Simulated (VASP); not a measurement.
# NHS2O4F2: results and run times by method

The system is a crystal of composition NHS2O4F2. A run at the r²SCAN level (20 atoms, 5×3×4 k mesh) needed 49 min in VASP, with 1 MPI rank on an Intel Xeon 6975P-C (Granite Rapids).

Cell: 20 atoms, space group P2_1, edges of 5.297, 7.978 and 6.926 Å, angles of 90°, 100.4° and 90°, 14.40 Å³ per atom. Single points with forces, stress and field gradients, computed with VASP 6.6.1. Settings: plane waves to 520 eV with PAW (F, H, N, O, S); a 5×3×4 k mesh; no spin polarisation.
- PBE: 7.3 min with 1 MPI rank on an AMD EPYC 9R45 (Zen 5); gap 5.82 eV, pressure 0.3 GPa, largest force 0.183 eV/Å
- r²SCAN: 49 min with 1 MPI rank on an Intel Xeon 6975P-C (Granite Rapids); gap 6.50 eV, pressure −4.0 GPa, largest force 0.929 eV/Å

No cost ratio is given, since the runs differ in hardware and settings. The gap is 0.68 eV wider with r²SCAN than with PBE. The time of r²SCAN includes a first step with PBE, which took 11 min.

Each step of the r²SCAN run was launched with `mpirun -np 1 vasp_std > vasp.out`.

Each time is the wall time of a single run on a host shared with other jobs, which makes it rough. Gaps are read on the k mesh, which can miss the band edges. The results hold for the settings shown, and need not be converged.
